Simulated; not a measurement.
# C3H3FOSe: results and run times by method

C3H3FOSe (SMILES FC1OCC1=[Se]) has 9 atoms, and is taken here as neutral and with spin multiplicity 1. A run at the CCSD(T)/def2-TZVPP level (245 basis functions) took 4.3 min, on 4 threads of an Arm Neoverse V2. Every run below took under five minutes.

Neighbour distances include: C–Se 1.73 Å, C–F 1.36 Å, C–O 1.40 to 1.44 Å, C–C 1.50 to 1.52 Å. Single points, computed with an electronic-structure code. Each one ran with 4 threads of an Arm Neoverse V2.

| Method | Basis | Energy (hartree) | Correlation energy (hartree) | HOMO–LUMO gap (eV) | Dipole (D) | Wall time | Notes |
| --- | --- | --- | --- | --- | --- | --- | --- |
| PBE-D4 | def2-TZVPP (245 functions) | −2692.12711 | – | 1.71 | 1.70 | 2.6 s | also forces |
| r²SCAN-D4 | def2-TZVPP (245 functions) | −2692.63853 | – | 2.00 | 1.77 | 5.5 s | also forces |
| PBE0-D4 | def2-TZVPP (245 functions) | −2692.20392 | – | 3.71 | – | 3.2 s |  |
| ωB97M-V | def2-TZVPP (245 functions) | −2692.57074 | – | 7.98 | 1.82 | 12 s | also forces |
| ωB97X-V | def2-TZVPP (245 functions) | −2692.47941 | – | 8.16 | – | 8.0 s |  |
| B2PLYP | def2-TZVPP (245 functions) | −2692.21224 | – | – | – | 7.0 s | 14 frozen orbitals |
| MP2 | def2-QZVPP (464 functions) | −2691.19584 | −1.60025 | – | – | 25 s | 14 frozen orbitals |
| CCSD(T) | def2-TZVPP (245 functions) | −2690.82966 | −1.29378 | – | – | 4.3 min | 14 frozen orbitals |

At the same numerical settings on the same kind of machine, r²SCAN-D4/def2-TZVPP took about 2.1 times as long as PBE-D4/def2-TZVPP, and ωB97M-V/def2-TZVPP about 4.6 times. No ratio to PBE-D4/def2-TZVPP is drawn for the other higher levels, since the runs differ in settings.

The CCSD(T)/def2-TZVPP run was launched with `dft run in.yaml --threads 4 --pin off --events-out ev --progress --plain --max-ram 10444MiB`.

Times are wall-clock times, each measured once on a host shared with other jobs, which makes it rough. The times of the program are those of a development build of December 2026. Unless noted, its times include a search for a lower state from other starts. The results hold for the settings shown, and need not be converged.
